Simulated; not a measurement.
# What r²SCAN and HSE06 cost for C53N

The system is a supercell of composition C53N with a charge of +2 per cell. A run at the HSE06 level (54 atoms, 1×1×1 shifted k mesh) took 13 s, on one NVIDIA H100 GPU and 4 threads of an AMD EPYC 7R13 (Zen 3).

Cell: 54 atoms, edges of 7.539 Å, angles of 60°, 5.61 Å³ per atom. Single points with forces, populations and analysis of states, computed with an electronic-structure code. Settings: a 1×1×1 shifted k mesh; spin-polarised; symmetry off. Each run used one NVIDIA H100 GPU and 4 threads of an AMD EPYC 7R13 (Zen 3).

| Method | Basis | Gap (eV) | Largest force (eV/Å) | Net moment (μB) | Wall time |
| --- | --- | --- | --- | --- | --- |
| r²SCAN | PAW, 500 eV | 0.17 | 0.176 | 1.00 | 6.1 s |
| HSE06 | PAW, 420 eV | 0.69 | 0.070 | 1.00 | 13 s |

No cost ratio is given, since the runs differ in settings. At one k point in this cell, the results of HSE06 may be off.

The HSE06 run was launched with `dft run in.yaml --threads 4 --pin off --max-ram 42750MiB --runs-dir r --events-out ev --progress --plain --backend cuda --devices 0, --max-vram 37GiB`.

Times are wall-clock times, each measured once on a host shared with other jobs, which makes it rough. Other jobs may have used the GPU too. The program was a development build of December 2026, and later builds may differ in speed. With spin, its times can include a search for a lower state. Gaps lie between the cell's highest filled and lowest empty level on the k mesh. The 1×1×1 mesh is coarse, and a denser one would cost more. Results belong to these settings; their convergence is not shown here.
